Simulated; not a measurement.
# AuSi2 at 4 levels of theory: results, times and hardware

AuSi2 has 3 atoms, and is taken here with a charge of +1 and with spin multiplicity 1. A run at the CCSD(T)/def2-TZVPP level (140 basis functions) took 28 s, on 4 threads of an Arm Neoverse V2, building on an earlier run. Every run below took under a minute.

Neighbour distances: Au–Si 2.40 Å, Si–Si 2.22 Å. Single points, run with an electronic-structure code. Settings: core potential. Each run used 4 threads of an Arm Neoverse V2.
- PBE-D4 (def2-TZVP, 114 functions; no search from other starts; started from an earlier run): 1.0 s; energy −714.15280 hartree
- r²SCAN-D4 (def2-TZVP, 114 functions; no search from other starts; started from an earlier run): 2.5 s; energy −714.38989 hartree
- PBE0-D4 (def2-TZVP, 114 functions): 6.5 s; energy −714.14368 hartree, HOMO–LUMO gap 1.27 eV
- CCSD(T) (def2-TZVPP, 140 functions; 10 frozen orbitals; no search from other starts; started from an earlier run): 28 s; energy −713.15154 hartree, correlation energy −0.81218 hartree

No ratio to PBE-D4/def2-TZVP is drawn for r²SCAN-D4/def2-TZVP, PBE0-D4/def2-TZVP or CCSD(T)/def2-TZVPP, because of different settings or a start from an earlier run.

The CCSD(T)/def2-TZVPP run was launched with `dft run in.yaml --threads 4 --pin off --events-out ev --progress --plain --max-ram 3916MiB`.

Each time is the wall time of a single run on a host shared with other jobs, which makes it rough. The program was a development build of December 2026, and later builds may differ in speed. Unless noted, its times include a search for a lower state from other starts. Results belong to these settings; their convergence is not shown here.
